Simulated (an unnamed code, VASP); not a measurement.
# Timings for B16CN16O: r²SCAN

The system is a slab of composition B16CN16O. A relaxation of the atoms at the r²SCAN-D3(BJ) level (34 atoms, 1×1×1 k mesh) needed 9.1 min in the unnamed code, on 4 threads of an Intel Xeon Platinum 8488C (Sapphire Rapids).

Starting cell: 34 atoms, edges of 10.040, 10.040 and 11.000 Å, angles of 90°, 90° and 120°. Relaxation of the atoms, run with the unnamed code. Settings: plane waves to 500 eV with PAW; a 1×1×1 k mesh; no spin polarisation. r²SCAN-D3(BJ) took 9.1 min on 4 threads of an Intel Xeon Platinum 8488C (Sapphire Rapids). Result: gap 5.27 eV.

Another structure of this composition: 34 atoms, edges of 10.040, 10.040 and 13.000 Å, angles of 90°, 90° and 120°. Single point with forces, stress and fields on a grid, computed with VASP 6.6.1. Settings: plane waves to 520 eV with PAW (B, C, N, O); a 1×1×1 k mesh; no spin polarisation; PBE-D3(BJ). Result: gap 0.61 eV, largest force 0.241 eV/Å.

The r²SCAN-D3(BJ) run was launched with `dft run input.yaml --threads 4 --pin off --max-ram 10240MiB --backend cpu --events-out ev --progress --plain --runs-dir out`.

Times are wall-clock times, each measured once on a shared host, where other jobs can slow it. The times of the unnamed code are those of a development build of December 2026. Gaps lie between the cell's highest filled and lowest empty level on the k mesh. The 1×1×1 mesh is coarse, and a denser one would cost more. The results hold for the settings shown, and need not be converged.
